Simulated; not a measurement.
# What PBE and MP2 cost for SnH3F

SnH3F has 5 atoms, and is taken here with a charge of +1 and with spin multiplicity 2. A run at the MP2/def2-TZVP level (99 basis functions) took 19 s, on 1 thread of an AMD EPYC 9R45 (Zen 5).

Neighbour distances: Sn–F 1.93 Å, Sn–H 1.70 Å. Single points, run with an electronic-structure code. Settings: unrestricted.

| Method | Basis | Energy (hartree) | Correlation energy (hartree) | Wall time | Hardware | Notes |
| --- | --- | --- | --- | --- | --- | --- |
| PBE | def2-TZVP (99 functions) | −315.47256 | – | 13 s | 1 thread, AMD EPYC 9R45 (Zen 5) | core potential |
| SVWN5 | def2-TZVP (99 functions) | −314.57653 | – | 6.6 s | 1 thread, AMD EPYC 9R45 (Zen 5) | core potential |
| r²SCAN | def2-TZVP (99 functions) | −315.60859 | – | 25 s | 1 thread, AMD EPYC 9R45 (Zen 5) | core potential |
| HF | def2-TZVP (99 functions) | −314.16098 | – | 22 s | 1 thread, AMD EPYC 9R45 (Zen 5) | core potential |
| B3LYP | def2-TZVP (99 functions) | −315.64282 | – | 28 s | 1 thread, AMD EPYC 9R45 (Zen 5) | core potential |
| CAM-B3LYP | def2-TZVP (99 functions) | −315.51835 | – | 20 s | 1 thread, AMD EPYC 9R45 (Zen 5) | core potential |
| PBE0 | def2-TZVP (99 functions) | −315.46879 | – | 20 s | 1 thread, AMD EPYC 9R45 (Zen 5) | core potential |
| MP2 | def2-TZVP (99 functions) | −314.67056 | −0.50958 | 19 s | 1 thread, AMD EPYC 9R45 (Zen 5) | 5 frozen orbitals; core potential |
| CCSD(T) | STO-3G (35 functions) | −6062.89595 | −0.06300 | 14 s | 1 thread, Arm Neoverse V2 | 19 frozen orbitals |
| CCSDT | STO-3G (35 functions) | −6062.89668 | −0.06373 | 17 s | 1 thread, Arm Neoverse V2 | 19 frozen orbitals |
| CCSDT(Q) | STO-3G (35 functions) | −6062.89673 | −0.06378 | 17 s | 1 thread, Arm Neoverse V2 | 19 frozen orbitals |
| full CI | STO-3G (35 functions) | −6062.89675 | – | 1.8 min | 1 thread, Arm Neoverse V2 | 19 frozen orbitals |

No ratio to PBE/def2-TZVP is drawn for the higher levels, because of different hardware or settings or searches for a lower state. CCSDT(Q)/STO-3G lies 0.78 millihartree below CCSD(T)/STO-3G.

Another geometry was used too. Neighbour distances: Sn–F 1.92 Å, Sn–H 1.66 Å. Single points, computed with an electronic-structure code. Settings: STO-3G (35 functions); unrestricted. Hardware for each run: 1 thread of an Arm Neoverse N1.

| Method | Energy (hartree) | Wall time | Notes |
| --- | --- | --- | --- |
| PBE | −6064.50862 | 21 s |  |
| B2PLYP | −6064.63105 | 65 s | 19 frozen orbitals |

No ratio is drawn from the two times, because of searches for a lower state.

The MP2/def2-TZVP run was launched with `dft run run.yaml --threads 1 --pin off --max-ram 2610MiB --events-out events.jsonl --progress --plain --runs-dir runs`.

Times are wall-clock times, each measured once on a shared host, where other jobs can slow it. The times of the program are those of a development build of December 2026. Unless noted, its times include a search for a lower state from other starts. Results belong to these settings; their convergence is not shown here.
